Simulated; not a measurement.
# How long does PBE0 take for In3H3O6?

In3H3O6 has 12 atoms, and is taken here as neutral and with spin multiplicity 3, which need not be its ground state. A run at the PBE0-D4/def2-SVP level (177 basis functions) finished in 17 s, on 4 threads of an Arm Neoverse V1. Every run below took under a minute.

Neighbour distances: In–In 3.38 to 3.48 Å, In–O 2.05 to 2.37 Å, O–O 1.48 to 1.55 Å, O–H 0.97 to 1.01 Å. Single points, run with an electronic-structure code. Settings: def2-SVP (177 functions); unrestricted; no search from other starts; core potential. Each one ran with 4 threads of an Arm Neoverse V1.
- PBE-D4 (started from an earlier run): 8.5 s; energy −1022.66872 hartree
- r²SCAN-D4 (started from an earlier run): 15 s; energy −1023.08748 hartree
- PBE0-D4: 17 s; energy −1022.60537 hartree

No ratio to PBE-D4 is drawn for r²SCAN-D4 or PBE0-D4, because of different settings or a start from an earlier run.

The PBE0-D4 run was launched with `dft run in.yaml --threads 4 --pin off --events-out ev --progress --plain --max-ram 4787MiB`.

Each time is the wall time of a single run on a shared host, where other jobs can slow it. The times of the program are those of a development build of December 2026. The results hold for the settings shown, and need not be converged.
